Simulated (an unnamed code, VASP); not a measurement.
# How long does r²SCAN take for ZnTeS4?

The system is a crystal of composition ZnTeS4. A relaxation of cell and atoms at the r²SCAN+rVV10 level (6 atoms, 6×6×4 k mesh) finished in 1.9 min in the unnamed code, on 2 threads of an AMD EPYC 7R13 (Zen 3).

Starting cell: 6 atoms, space group P4/mmm, edges of 5.005, 5.005 and 7.435 Å, angles of 90°, 31.04 Å³ per atom. Relaxation of cell and atoms, computed with the unnamed code. Further output: fields on a grid. Settings: plane waves to 500 eV with PAW; a 6×6×4 k mesh; no spin polarisation. r²SCAN+rVV10 took 1.9 min on 2 threads of an AMD EPYC 7R13 (Zen 3). Result: relaxed volume 31.45 Å³/atom, no gap.

The cell is the same as at the start above. Single point with forces and stress, run with VASP 6.6.1. Settings: plane waves to 500 eV with PAW (S, Te, Zn); a 4×4×4 k mesh; no spin polarisation; PBEsol. Result: no gap, pressure 0.0 GPa, largest force 0.116 eV/Å.

The r²SCAN+rVV10 run was launched with `dft run input.yaml --threads 2 --pin off --max-ram 29491MiB --backend cpu --events-out ev --progress --plain --runs-dir out`.

Times are wall-clock times, each measured once on a shared host, where other jobs can slow it. The times of the unnamed code are those of a development build of December 2026. Results belong to these settings; their convergence is not shown here.
